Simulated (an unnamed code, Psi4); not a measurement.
# How long does CCSD(T) take for C2HNS?

C2HNS (SMILES N#CC=S) has 5 atoms, and is taken here as neutral and with spin multiplicity 1.

Neighbour distances at the start: C–S 1.64 Å, C–N 1.18 Å, C–C 1.43 Å, C–H 1.11 Å. Geometry optimisations, run with the unnamed code.

| Method | Basis | Energy (hartree) | Dipole (D) | Wall time | Hardware | Notes |
| --- | --- | --- | --- | --- | --- | --- |
| PBE-D4 | def2-SVP (65 functions) | −529.15566 | 2.33 | 2.7 s | 2 threads, Intel Xeon 6975P-C (Granite Rapids) |  |
| r²SCAN-D4 | def2-TZVPP (149 functions) | −529.66031 | 2.51 | 14 s | 4 threads, Arm Neoverse V2 |  |
| HF | 6-31G* (66 functions) | −528.23211 | 2.70 | 4.0 s | 2 threads, Intel Xeon 6975P-C (Granite Rapids) |  |
| B3LYP-D4 | def2-TZVPP (149 functions) | −529.78919 | 2.58 | 11 s | 4 threads, Arm Neoverse V2 |  |
| PBE0-D4 | def2-TZVPP (149 functions) | −529.46737 | 2.59 | 13 s | 2 threads, Intel Xeon 6975P-C (Granite Rapids) |  |
| B2PLYP | def2-TZVPP (149 functions) | −529.53816 | – | 20 s | 4 threads, AMD EPYC 9R45 (Zen 5) | 8 frozen orbitals |

No ratio to PBE-D4/def2-SVP is drawn for the higher levels, since the runs differ in hardware or settings.

Another geometry was used too. Neighbour distances: C–S 1.62 Å, C–N 1.15 Å, C–C 1.40 Å, C–H 1.09 Å. Single points, computed with Psi4 1.11.

| Method | Basis | Energy (hartree) | Correlation energy (hartree) | HOMO–LUMO gap (eV) | Dipole (D) | Hardware | Notes |
| --- | --- | --- | --- | --- | --- | --- | --- |
| PBE | aug-cc-pVDZ (105 functions) | −529.39426 | – | 1.55 | 2.46 | 1 thread, Intel Xeon 6975P-C (Granite Rapids) | also forces |
| r²SCAN | 6-31G (42 functions) | −529.51063 | – | 1.89 | 2.37 | 1 thread, Intel Xeon Platinum 8259CL (Cascade Lake) | also forces |
| B3LYP | 6-31G* (66 functions) | −529.69846 | – | 3.30 | 2.41 | 1 thread, AMD EPYC 7R13 (Zen 3) | Cartesian functions |
| MP2 | def2-TZVP (136 functions) | −528.96058 | −0.65336 | – | – | 1 thread, Intel Xeon Platinum 8259CL (Cascade Lake) | 8 frozen orbitals |
| CCSD(T) | pcseg-1 (65 functions) | −528.75894 | −0.57977 | – | – | 1 thread, Intel Xeon Platinum 8488C (Sapphire Rapids) | 8 frozen orbitals |

No ratio to PBE/aug-cc-pVDZ is drawn for the higher levels, since the runs differ in hardware and settings.

Neighbour distances at the start: C–S 1.61 Å, C–N 1.15 Å, C–C 1.42 Å, C–H 1.09 Å. Geometry optimisations, computed with the unnamed code.

| Method | Basis | Energy (hartree) | Correlation energy (hartree) | Wall time | Hardware | Notes |
| --- | --- | --- | --- | --- | --- | --- |
| MP2 | def2-TZVPP (149 functions) | −528.96849 | −0.66365 | 27 s | 2 threads, Intel Xeon 6975P-C (Granite Rapids) | 8 frozen orbitals |
| CCSD(T) | cc-pV(T+d)Z | −529.02639 | −0.71755 | 8.2 min | 8 threads, Intel Xeon at 2.5 GHz (Skylake/Cascade Lake) | 8 frozen orbitals |

The CCSD(T)/pcseg-1 run was launched with `psi4 --qcschema input.json -n 1 --memory 1600MB`.

Times are wall-clock times, each measured once on a host shared with other jobs, which makes it rough. The times of the unnamed code are those of a development build of December 2026. Unless noted, its times include a search for a lower state from other starts. Results belong to these settings; their convergence is not shown here.
